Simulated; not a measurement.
# What r²SCAN and CCSD(T) cost for C2H4GaO

C2H4GaO (SMILES C[CH][O][Ga]) has 8 atoms, and is taken here as neutral and with spin multiplicity 2. A run at the CCSD(T)/def2-SVP level (94 basis functions) took 64 s, on 2 threads of an Intel Xeon at 2.5 GHz (Skylake/Cascade Lake).

Neighbour distances: Ga–O 1.84 Å, C–O 1.31 Å, C–C 1.48 Å, C–H 1.10 to 1.11 Å. Single points, computed with an electronic-structure code. Settings: unrestricted. Each one ran with 2 threads of an Intel Xeon at 2.5 GHz (Skylake/Cascade Lake).

| Method | Basis | Energy (hartree) | Correlation energy (hartree) | Dipole (D) | Wall time | Notes |
| --- | --- | --- | --- | --- | --- | --- |
| PBE0 | def2-TZVPD (204 functions) | −2078.30534 | – | 0.67 | 25 s | also forces |
| MP2 | def2-TZVPP (197 functions) | −2076.97921 | −0.75454 | – | 43 s | 12 frozen orbitals |
| CCSD(T) | def2-SVP (94 functions) | −2076.48249 | −0.68450 | – | 64 s | 12 frozen orbitals |

No ratio to PBE0/def2-TZVPD is drawn for MP2/def2-TZVPP or CCSD(T)/def2-SVP, since the runs differ in settings.

Another geometry was used too. Neighbour distances: Ga–O 1.77 Å, C–O 1.34 Å, C–C 1.48 Å, C–H 1.08 to 1.10 Å. Single point, computed with an electronic-structure code. Settings: def2-SVP (94 functions); unrestricted; no search from other starts. r²SCAN-D4 took 5.1 s on 2 threads of an Intel Xeon at 2.5 GHz (Skylake/Cascade Lake). Result: energy −2078.21896 hartree.

The CCSD(T)/def2-SVP run was launched with `dft run input.yaml --threads 2 --pin off --max-ram 4350MiB --events-out events.jsonl --progress --plain --runs-dir runs`.

Times are wall-clock times, each measured once on a shared host, where other jobs can slow it. The program was a development build of December 2026, and later builds may differ in speed. Unless noted, its times include a search for a lower state from other starts. Results belong to these settings; their convergence is not shown here.
